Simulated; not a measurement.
Timings for Y2C: PBE and r²SCAN

The system is a crystal of composition Y2C. A relaxation of cell and atoms at the r²SCAN level (3 atoms, 6×6×6 k mesh) needed 1.8 min, on 1 thread of a virtual AMD Turin (Zen 5).

Starting cell: 3 atoms, space group I4/mmm, edges of 5.405 Å, angles of 138.6°, 138.6° and 59.9°, 22.75 Å³ per atom. Relaxations of cell and atoms, computed with an electronic-structure code. Settings: a 6×6×6 k mesh; no spin polarisation.

Method  Basis        Relaxed volume (Å³/atom)  Gap (eV)  Wall time  Hardware
PBE     PAW, 420 eV  20.37                     none      30 s       1 thread, Intel Xeon 6975P-C (Granite Rapids)
r²SCAN  PAW, 500 eV  20.36                     none      1.8 min    1 thread, virtual AMD Turin (Zen 5)

No ratio is drawn from the two times, since the runs differ in hardware and settings.

The r²SCAN run was launched with:
    dft run input.yaml --threads 1 --pin off --max-ram 3072MiB --backend cpu --events-out ev --progress --plain --runs-dir out

Times are wall-clock times, each measured once on a shared host, where other jobs can slow it. The program was a development build of December 2026, and later builds may differ in speed. The results hold for the settings shown, and need not be converged.
